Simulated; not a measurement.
# C2H10AlNSi: results and run times by method

C2H10AlNSi has 15 atoms, and is taken here as neutral and with spin multiplicity 1. A run at the CCSD(T)/def2-TZVPP level (317 basis functions) finished in 19 min, on 4 threads of an Arm Neoverse V1.

Neighbour distances include: Al–Si 2.46 Å, Si–C 1.89 to 1.94 Å, Al–N 2.08 Å, C–N 1.50 Å. Single points, run with an electronic-structure code. Hardware for each run: 4 threads of an Arm Neoverse V1.

| Method | Basis | Energy (hartree) | Correlation energy (hartree) | HOMO–LUMO gap (eV) | Dipole (D) | Wall time | Notes |
| --- | --- | --- | --- | --- | --- | --- | --- |
| PBE-D4 | def2-TZVPP (317 functions) | −668.51861 | – | 4.18 | 4.11 | 4.0 s | also forces |
| r²SCAN-D4 | def2-TZVPP (317 functions) | −668.85006 | – | 4.86 | 4.18 | 7.5 s | also forces |
| PBE0-D4 | def2-TZVPP (317 functions) | −668.59335 | – | 6.00 | – | 5.0 s |  |
| ωB97M-V | def2-TZVPP (317 functions) | −668.86444 | – | 9.45 | 4.05 | 19 s | also forces |
| ωB97X-V | def2-TZVPP (317 functions) | −668.86218 | – | 10.07 | – | 13 s |  |
| B2PLYP | def2-TZVPP (317 functions) | −668.61742 | – | – | – | 9.0 s | 13 frozen orbitals |
| MP2 | def2-QZVPP (611 functions) | −667.79315 | −0.83572 | – | – | 45 s | 13 frozen orbitals |
| CCSD(T) | def2-TZVPP (317 functions) | −667.81525 | −0.88004 | – | – | 19 min | 13 frozen orbitals |

On like hardware and at like settings, r²SCAN-D4/def2-TZVPP took about 1.9 times as long as PBE-D4/def2-TZVPP, and ωB97M-V/def2-TZVPP about 4.7 times. No ratio to PBE-D4/def2-TZVPP is drawn for the other higher levels, since the runs differ in settings.

The CCSD(T)/def2-TZVPP run was launched with `dft run in.yaml --threads 4 --pin off --events-out ev --progress --plain --max-ram 10444MiB`.

Each time is the wall time of a single run on a host shared with other jobs, which makes it rough. The times of the program are those of a development build of December 2026. Unless noted, its times include a search for a lower state from other starts. The results hold for the settings shown, and need not be converged.
